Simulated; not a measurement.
# The cost of calculations on CHPSe

CHPSe (SMILES P#C[SeH]) has 4 atoms, and is taken here as neutral and with spin multiplicity 3, which need not be its ground state. A run at the PBE0/def2-TZVPD level (146 basis functions) needed 37 s, on 1 thread of an Intel Xeon Platinum 8175M (Skylake). Every run below took under a minute.

Neighbour distances: C–Se 1.82 Å, C–P 1.56 Å, Se–H 1.48 Å. Single point, computed with an electronic-structure code. Settings: def2-TZVPD (146 functions); unrestricted. PBE0 took 37 s on 1 thread of an Intel Xeon Platinum 8175M (Skylake). Result: energy −2781.00847 hartree.

Another geometry was used too. Neighbour distances: C–Se 1.81 Å, C–P 1.56 Å, Se–H 1.46 Å. Single point, computed with an electronic-structure code. Settings: def2-SVP (69 functions); unrestricted; no search from other starts. r²SCAN-D4 took 5.1 s on 1 thread of an Intel Xeon Platinum 8175M (Skylake). Result: energy −2780.96162 hartree.

The PBE0/def2-TZVPD run was launched with `dft run input.yaml --threads 1 --pin off --max-ram 2610MiB --events-out events.jsonl --progress --plain --runs-dir runs`.

Each time is the wall time of a single run on a shared host, where other jobs can slow it. The times of the program are those of a development build of December 2026. Unless noted, its times include a search for a lower state from other starts. Results belong to these settings; their convergence is not shown here.
